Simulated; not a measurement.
# Timings for NiS2: PBE, HSE06 and more

The system is a crystal of composition NiS2. A run at the HSE06 level (12 atoms, 4×4×4 k mesh) took 6.3 min, on 8 threads of an Intel Xeon 6975P-C (Granite Rapids).

Starting cell: 12 atoms, space group Pa-3, edges of 5.689 Å, angles of 90°, 15.35 Å³ per atom. Relaxations of cell and atoms, computed with an electronic-structure code. Further output: populations and fields on a grid. Settings: a 6×6×6 k mesh; spin-polarised.
- LDA (plane waves to 420 eV with PAW): 11 min on 4 threads of an Arm Neoverse N1; relaxed volume 13.63 Å³/atom, no gap, net moment 0.60 μB
- PBE (plane waves to 420 eV with PAW): 11 min on 4 threads of an Arm Neoverse N1; relaxed volume 14.95 Å³/atom, no gap, net moment 0.00 μB
- r²SCAN (plane waves to 500 eV with PAW): 12 min on 4 threads of an Arm Neoverse V1; relaxed volume 15.36 Å³/atom, gap 0.07 eV, net moment 0.00 μB

No ratio to PBE is drawn for r²SCAN, since the runs differ in hardware and settings.

Another cell: 12 atoms, edges of 5.697, 5.699 and 5.686 Å, angles of 90°, 15.39 Å³ per atom. Single point with forces, stress, bands on a path and populations, run with an electronic-structure code. Settings: plane waves to 420 eV with PAW; a 4×4×4 k mesh; spin-polarised. HSE06 took 6.3 min on 8 threads of an Intel Xeon 6975P-C (Granite Rapids). Result: gap 1.66 eV, pressure 1.9 GPa, largest force 0.257 eV/Å.

The HSE06 run was launched with `dft run input.yaml --threads 8 --pin off --max-ram 20480MiB --backend cpu --events-out ev --progress --plain --runs-dir out`.

Each time is the wall time of a single run on a shared host, where other jobs can slow it. The times of the program are those of a development build of December 2026. With spin, its times can include a search for a lower state. Gaps are read on the k mesh, which can miss the band edges. Some runs may not have reached the lowest state. The results hold for the settings shown, and need not be converged.
